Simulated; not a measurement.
# BGeNHCl2: results and run times by method

BGeNHCl2 (SMILES [B][NH].[Cl][Ge][Cl]) has 6 atoms, and is taken here as neutral and with spin multiplicity 2. A run at the r²SCAN-D4/def2-SVP level (101 basis functions) took 3.6 s, on 2 threads of an Intel Xeon Platinum 8259CL (Cascade Lake).

Neighbour distances: Ge–Cl 2.18 to 2.19 Å, B–N 1.25 Å, N–H 1.00 Å. No bond of normal length joins BNH and GeCl2, which come within 2.70 Å. Single points, computed with an electronic-structure code. Settings: unrestricted. Hardware for each run: 2 threads of an Intel Xeon Platinum 8259CL (Cascade Lake).

| Method | Basis | Energy (hartree) | Wall time | Notes |
| --- | --- | --- | --- | --- |
| r²SCAN-D4 | def2-SVP (101 functions) | −3076.90152 | 3.6 s | no search from other starts |
| HF | STO-3G (47 functions) | −3039.61433 | 1.1 s |  |

No ratio is drawn from the two times, since the runs differ in settings.

The r²SCAN-D4/def2-SVP run was launched with `dft run input.yaml --threads 2 --pin off --max-ram 4350MiB --events-out events.jsonl --progress --plain --runs-dir runs`.

Each time is the wall time of a single run on a host shared with other jobs, which makes it rough. The program was a development build of December 2026, and later builds may differ in speed. Unless noted, its times include a search for a lower state from other starts. Results belong to these settings; their convergence is not shown here.
